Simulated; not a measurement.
# C3H7AlClN at 3 levels of theory: results, times and hardware

C3H7AlClN (SMILES C#[C][Al-]([CH3])([NH3+])[Cl]) has 13 atoms, and is taken here as neutral and with spin multiplicity 1. A run at the CCSD(T)/def2-SVP level (127 basis functions) needed 26 s, on 2 threads of an Intel Xeon at 2.7 GHz. Every run below took under a minute.

Neighbour distances include: Al–Cl 2.16 Å, Al–N 2.06 Å, Al–C 1.94 to 1.96 Å, C–C 1.22 Å. Single points, computed with an electronic-structure code. Each run used 2 threads of an Intel Xeon at 2.7 GHz.
- MP2 (def2-TZVPP, 306 functions; 14 frozen orbitals): 20 s; energy −874.70017 hartree, correlation energy −0.97629 hartree
- CCSD(T) (def2-SVP, 127 functions; 14 frozen orbitals): 26 s; energy −874.14113 hartree, correlation energy −0.85617 hartree

No ratio is drawn from the two times, since the runs differ in settings.

Another geometry was used too. Neighbour distances include: Al–Cl 2.05 Å, Al–N 2.11 Å, Al–C 1.96 to 2.00 Å, C–C 1.21 Å. Single point, run with an electronic-structure code. Settings: def2-SVP (127 functions); no search from other starts. r²SCAN-D4 took 3.6 s on 2 threads of an Intel Xeon at 2.7 GHz. Result: energy −875.47396 hartree.

The CCSD(T)/def2-SVP run was launched with `dft run input.yaml --threads 2 --pin off --max-ram 4350MiB --events-out events.jsonl --progress --plain --runs-dir runs`.

Each time is the wall time of a single run on a shared host, where other jobs can slow it. The times of the program are those of a development build of December 2026. Unless noted, its times include a search for a lower state from other starts. Results belong to these settings; their convergence is not shown here.
